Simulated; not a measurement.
# C8H21NSi: results and run times by method

C8H21NSi has 31 atoms, and is taken here as neutral and with spin multiplicity 3, which need not be its ground state. A run at the PBE0-D4/def2-TZVP level (442 basis functions) needed 2.5 min, on 4 threads of an Intel Xeon at 2.5 GHz. Every run below took under five minutes.

Neighbour distances include: Si–N 1.75 Å, Si–C 1.88 Å, C–N 1.47 Å, C–C 1.53 Å. Single points, run with an electronic-structure code. Settings: def2-TZVP (442 functions); unrestricted; no search from other starts. Hardware for each run: 4 threads of an Intel Xeon at 2.5 GHz.
- PBE-D4 (started from an earlier run): 64 s; energy −661.08225 hartree
- r²SCAN-D4 (started from an earlier run): 1.7 min; energy −661.47284 hartree
- PBE0-D4: 2.5 min; energy −661.16105 hartree

No ratio to PBE-D4 is drawn for r²SCAN-D4 or PBE0-D4, because of different settings or a start from an earlier run.

The PBE0-D4 run was launched with `dft run in.yaml --threads 4 --pin off --events-out ev --progress --plain --max-ram 6963MiB`.

Each time is the wall time of a single run on a shared host, where other jobs can slow it. The program was a development build of December 2026, and later builds may differ in speed. The results hold for the settings shown, and need not be converged.
